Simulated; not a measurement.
Timings for C5H8B2: PBE, CCSD(T) and more

C5H8B2 has 15 atoms, and is taken here as neutral and with spin multiplicity 1. A run at the CCSD(T)/def2-SVP level (138 basis functions) finished in 18 s, on 4 threads of an Arm Neoverse V1, building on an earlier run. Every run below took under a minute.

Neighbour distances include: C–C 1.42 to 1.44 Å, B–C 1.54 to 1.70 Å, B–B 1.85 Å, C–H 1.09 to 1.10 Å. Single points, computed with an electronic-structure code. Settings: no search from other starts; started from an earlier run. Hardware for each run: 4 threads of an Arm Neoverse V1.

Method     Basis                      Energy (hartree)  Correlation energy (hartree)  HOMO–LUMO gap (eV)  Dipole (D)  Wall time  Notes
PBE-D4     def2-TZVP (265 functions)  −244.79904        –                             5.51                1.81        3.4 s      also forces
revPBE-D4  def2-TZVP (265 functions)  −245.10635        –                             5.54                –           2.7 s
r²SCAN-D4  def2-TZVP (265 functions)  −244.98652        –                             5.93                –           4.9 s
BHLYP-D4   def2-TZVP (265 functions)  −244.99209        –                             9.48                –           3.7 s
PBE0-D4    def2-TZVP (265 functions)  −244.84188        –                             7.56                –           4.2 s
ωB97X-V    def2-TZVP (265 functions)  −245.07384        –                             11.95               –           10 s
MP2        def2-TZVP (265 functions)  −244.44960        −1.01334                      –                   –           3.9 s      7 frozen orbitals
CCSD(T)    def2-SVP (138 functions)   −244.12548        −0.94445                      –                   –           18 s       7 frozen orbitals

No ratio to PBE-D4/def2-TZVP is drawn for the higher levels, since the runs differ in settings.

The CCSD(T)/def2-SVP run was launched with:
    dft run in.yaml --threads 4 --pin off --events-out ev --progress --plain --max-ram 4787MiB

Times are wall-clock times, each measured once on a host shared with other jobs, which makes it rough. The times of the program are those of a development build of December 2026. The results hold for the settings shown, and need not be converged.
